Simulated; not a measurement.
# Si2H7O2Br at 2 levels of theory: results, times and hardware

Si2H7O2Br has 12 atoms, and is taken here as neutral and with spin multiplicity 1. A geometry optimisation at the PBE0/def2-SVP level (131 basis functions) finished in 33 s, on 4 threads of an Arm Neoverse V2.

Neighbour distances at the start: Si–O 1.65 to 1.68 Å, Br–H 1.50 Å, Si–H 1.48 to 1.49 Å, O–H 0.96 Å. No bond of normal length joins Si2H6O2 and HBr, which come within 2.21 Å. Geometry optimisation, computed with an electronic-structure code. Settings: def2-SVP (131 functions). PBE0 took 33 s on 4 threads of an Arm Neoverse V2. Result: energy −3306.58923 hartree, dipole 3.50 D.

Neighbour distances at the start: Si–O 1.65 to 1.68 Å, Br–H 1.50 Å, Si–H 1.48 to 1.49 Å, O–H 0.97 Å. No bond of normal length joins Si2H6O2 and HBr, which come within 2.20 Å. Geometry optimisation, computed with an electronic-structure code. Settings: def2-SVP (131 functions). B3LYP took 48 s on 4 threads of an Arm Neoverse V1. Result: energy −3307.37809 hartree, dipole 2.71 D.

The PBE0 run was launched with `dft run input.yaml --threads 4 --pin off --max-ram 5120MiB --backend cpu --events-out ev --progress --plain --runs-dir out`.

Each time is the wall time of a single run on a host shared with other jobs, which makes it rough. The times of the program are those of a development build of December 2026. Unless noted, its times include a search for a lower state from other starts. The results hold for the settings shown, and need not be converged.
